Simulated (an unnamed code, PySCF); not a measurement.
# The cost of calculations on Si2PNH8

Si2PNH8 (SMILES [SiH3]N[SiH2]P) has 12 atoms, and is taken here as neutral and with spin multiplicity 1. A run at the CCSD(T)/def2-SVP level (108 basis functions) needed 11 s in the unnamed code, on 1 thread of an Arm Neoverse V2.

Neighbour distances include: Si–P 2.28 Å, Si–N 1.75 Å, P–H 1.43 Å, Si–H 1.48 to 1.49 Å. Single points, computed with the unnamed code. Hardware for each run: 1 thread of an Arm Neoverse V2.

| Method | Basis | Energy (hartree) | Correlation energy (hartree) | HOMO–LUMO gap (eV) | Dipole (D) | Wall time | Notes |
| --- | --- | --- | --- | --- | --- | --- | --- |
| PBE0 | def2-TZVPD (238 functions) | −979.55365 | – | 6.68 | 1.41 | 17 s | also forces |
| MP2 | def2-TZVPP (269 functions) | −978.44598 | −0.62371 | – | – | 11 s | 16 frozen orbitals |
| CCSD(T) | def2-SVP (108 functions) | −978.00216 | −0.57710 | – | – | 11 s | 16 frozen orbitals |

No ratio to PBE0/def2-TZVPD is drawn for MP2/def2-TZVPP or CCSD(T)/def2-SVP, since the runs differ in settings.

Another geometry was used too. Neighbour distances include: Si–P 2.24 Å, Si–N 1.73 Å, P–H 1.38 Å, Si–H 1.46 to 1.47 Å. NMR calculation, computed with PySCF 2.14.0 (with in-house routines). Settings: IGLO-II (175 functions); density fitting; continuum solvent, dichloromethane; LDA. Result: mean H shielding 27.69 ppm, HOMO–LUMO gap 5.06 eV.

Another geometry was used too. Neighbour distances include: Si–P 2.24 Å, Si–N 1.73 to 1.74 Å, P–H 1.38 Å, Si–H 1.46 to 1.47 Å. Single point, run with the unnamed code. Settings: def2-SVP (108 functions); no search from other starts. r²SCAN-D4 took 3.9 s on 1 thread of an Arm Neoverse V2. Result: energy −979.48880 hartree.

The CCSD(T)/def2-SVP run was launched with `dft run input.yaml --threads 1 --pin off --max-ram 2610MiB --events-out events.jsonl --progress --plain --runs-dir runs`.

Each time is the wall time of a single run on a host shared with other jobs, which makes it rough. The unnamed code was a development build of December 2026, and later builds may differ in speed. Unless noted, its times include a search for a lower state from other starts. The results hold for the settings shown, and need not be converged.
